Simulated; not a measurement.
# What PBE and r²SCAN cost for BeTeS4

The system is a crystal of composition BeTeS4. A run at the r²SCAN level (12 atoms, 6×6×6 k mesh) finished in 4.2 min, on 1 thread of an AMD EPYC 7R43 (Zen 3). Every run below took under ten minutes.

Cell: 12 atoms, space group P2/c, edges of 6.863, 7.660 and 7.605 Å, angles of 90°, 116.8° and 90°, 29.74 Å³ per atom. Single points with forces and stress, computed with an electronic-structure code. Settings: a 6×6×6 k mesh; no spin polarisation. Each run used 1 thread of an AMD EPYC 7R43 (Zen 3).
- PBE (plane waves to 420 eV with PAW; also bands on a path, DOS and populations): 9.1 min; no gap, pressure 0.0 GPa, largest force 0.006 eV/Å
- r²SCAN (plane waves to 500 eV with PAW): 4.2 min; gap 0.02 eV, pressure −1.0 GPa, largest force 0.393 eV/Å

No ratio is drawn from the two times, since the runs differ in settings.

The r²SCAN run was launched with `dft run input.yaml --threads 1 --pin off --max-ram 2560MiB --backend cpu --events-out ev --progress --plain --runs-dir out`.

Times are wall-clock times, each measured once on a host shared with other jobs, which makes it rough. The times of the program are those of a development build of December 2026. Gaps are read on the k mesh, which can miss the band edges. Results belong to these settings; their convergence is not shown here.
